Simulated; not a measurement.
# BSiNH3: results and run times by method

BSiNH3 (SMILES B[Si]=N) has 6 atoms, and is taken here as neutral and with spin multiplicity 2. A run at the r²SCAN-D4/def2-SVP level (61 basis functions) finished in 2.6 s, on 1 thread of an Arm Neoverse V1.

Neighbour distances: Si–N 1.61 Å, B–Si 1.86 Å, N–H 1.01 Å, B–H 1.18 Å. Single points, computed with an electronic-structure code. Settings: unrestricted. Hardware for each run: 1 thread of an Arm Neoverse V1.

| Method | Basis | Energy (hartree) | Wall time | Notes |
| --- | --- | --- | --- | --- |
| r²SCAN-D4 | def2-SVP (61 functions) | −370.56978 | 2.6 s | no search from other starts |
| HF | STO-3G (22 functions) | −365.29275 | 0.36 s |  |

No ratio is drawn from the two times, since the runs differ in settings. ⟨S²⟩ of the unrestricted determinant reaches 1.24, against 0.75 for a pure spin state.

The r²SCAN-D4/def2-SVP run was launched with `dft run input.yaml --threads 1 --pin off --max-ram 2610MiB --events-out events.jsonl --progress --plain --runs-dir runs`.

Times are wall-clock times, each measured once on a shared host, where other jobs can slow it. The times of the program are those of a development build of December 2026. Unless noted, its times include a search for a lower state from other starts. The results hold for the settings shown, and need not be converged.
